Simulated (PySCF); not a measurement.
# How long does B3LYP take for C2H2MgN2?

C2H2MgN2 has 7 atoms, and is taken here with a charge of +2 and with spin multiplicity 1. A run at the B3LYP-D3(BJ)/def2-SV(P) level (78 basis functions) finished in 5.3 s in PySCF, on 1 thread of an Intel Xeon at 2.5 GHz. Every run below took under a minute.

Neighbour distances include: Mg–N 2.01 Å, C–N 1.16 to 1.30 Å, C–C 1.42 Å, N–H 1.03 Å. Single points, computed with PySCF 2.14.0 (with in-house routines). Settings: density fitting. Hardware for each run: 1 thread of an Intel Xeon at 2.5 GHz.
- B3LYP-D3(BJ) (def2-SV(P), 78 functions): 5.3 s; energy −386.05429 hartree, HOMO–LUMO gap 3.54 eV
- M06-2X (pcseg-2, 167 functions): 27 s; energy −386.22647 hartree, HOMO–LUMO gap 5.93 eV
- ωB97X-D3(BJ) (def2-TZVP, 168 functions): 15 s; energy −386.39215 hartree, HOMO–LUMO gap 8.51 eV

No ratio to B3LYP-D3(BJ)/def2-SV(P) is drawn for M06-2X/pcseg-2 or ωB97X-D3(BJ)/def2-TZVP, since the runs differ in settings.

Times are wall-clock times, each measured once on a host shared with other jobs, which makes it rough. Results belong to these settings; their convergence is not shown here.
